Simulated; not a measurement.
The cost of calculations on Si2H7O

Si2H7O has 10 atoms, and is taken here with a charge of +1 and with spin multiplicity 1. A run at the CCSD(T)/def2-TZVPP level (213 basis functions) took 54 s, on 2 threads of an Arm Neoverse V1. Every run below took under a minute.

Neighbour distances include: Si–Si 2.25 Å, Si–O 1.77 to 1.84 Å, Si–H 1.47 Å, O–H 0.97 Å. No bond of normal length joins Si2H5O and H2, which come within 2.31 Å. Single points, run with an electronic-structure code. Settings: def2-TZVPP (213 functions). Hardware for each run: 2 threads of an Arm Neoverse V1.

Method     Energy (hartree)  Correlation energy (hartree)  HOMO–LUMO gap (eV)  Wall time  Notes
PBE-D4     −657.79035        –                             –                   2.4 s
r²SCAN-D4  −658.08461        –                             –                   4.4 s
B3LYP-D4   −658.23816        –                             –                   2.9 s
PBE0-D4    −657.85120        –                             7.38                3.1 s
ωB97M-V    −658.09272        –                             –                   10 s
CCSD(T)    −657.15220        −0.56415                      –                   54 s       11 frozen orbitals

At the same numerical settings on the same kind of machine, r²SCAN-D4 took about 1.9 times as long as PBE-D4, ωB97M-V about 4.3 times and CCSD(T) about 23 times.

The CCSD(T) run was launched with:
    dft run in.yaml --threads 2 --pin off --events-out ev --progress --plain --max-ram 4352MiB

Each time is the wall time of a single run on a shared host, where other jobs can slow it. The times of the program are those of a development build of December 2026. Unless noted, its times include a search for a lower state from other starts. The results hold for the settings shown, and need not be converged.
